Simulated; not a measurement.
# CHMg at 10 levels of theory: results, times and hardware

CHMg has 3 atoms, and is taken here with a charge of +1 and with spin multiplicity 1. A run at the CCSD(T)/def2-QZVPP level (150 basis functions) needed 13 s, on 1 thread of an Arm Neoverse V1. Every run below took under five minutes.

Neighbour distances: Mg–C 2.10 Å, Mg–H 1.70 Å. Single points, run with an electronic-structure code. Settings: def2-QZVPP (150 functions). Each run used 1 thread of an Arm Neoverse V1.

| Method | Energy (hartree) | Correlation energy (hartree) | Wall time | Notes |
| --- | --- | --- | --- | --- |
| BLYP | −238.24664 | – | 52 s | unrestricted |
| PBE | −238.06098 | – | 43 s | unrestricted |
| B97M-V | −238.19616 | – | 2.0 min | unrestricted |
| r²SCAN | −238.18887 | – | 89 s | unrestricted |
| HF | −237.59938 | – | 11 s | unrestricted |
| B3LYP | −238.26689 | – | 48 s | unrestricted |
| PBE0 | −238.08052 | – | 56 s | unrestricted |
| ωB97M-V | −238.20393 | – | 44 s | unrestricted |
| B2PLYP | −238.09406 | – | 36 s | 6 frozen orbitals; unrestricted |
| CCSD(T) | −237.71634 | −0.16336 | 13 s | 6 frozen orbitals |

No ratio to PBE is drawn for the higher levels, because of different settings or searches for a lower state. ⟨S²⟩ of the unrestricted determinant reaches 1.19, against 0.00 for a pure spin state.

The CCSD(T) run was launched with `dft run in.yaml --threads 1 --pin off --events-out ev --progress --plain --max-ram 2393MiB`.

Each time is the wall time of a single run on a shared host, where other jobs can slow it. The program was a development build of December 2026, and later builds may differ in speed. Unless noted, its times include a search for a lower state from other starts. Results belong to these settings; their convergence is not shown here.
